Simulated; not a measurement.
# CH2BLi at 2 levels of theory: results, times and hardware

CH2BLi (SMILES [Li][C+]=[BH2-]) has 5 atoms, and is taken here as neutral and with spin multiplicity 1. A run at the r²SCAN-D4/def2-SVP level (47 basis functions) finished in 0.84 s, on 1 thread of an Arm Neoverse V2. Every run below took under ten seconds.

Neighbour distances: B–C 1.41 Å, Li–C 1.87 Å, B–H 1.18 Å. Single points, computed with an electronic-structure code. Hardware for each run: 1 thread of an Arm Neoverse V2.
- r²SCAN-D4 (def2-SVP, 47 functions; no search from other starts): 0.84 s; energy −71.43838 hartree, HOMO–LUMO gap 1.87 eV
- HF (STO-3G, 17 functions): 0.08 s; energy −70.13311 hartree

No ratio is drawn from the two times, since the runs differ in settings.

The r²SCAN-D4/def2-SVP run was launched with `dft run input.yaml --threads 1 --pin off --max-ram 2610MiB --events-out events.jsonl --progress --plain --runs-dir runs`.

Times are wall-clock times, each measured once on a host shared with other jobs, which makes it rough. The program was a development build of December 2026, and later builds may differ in speed. Unless noted, its times include a search for a lower state from other starts. Results belong to these settings; their convergence is not shown here.
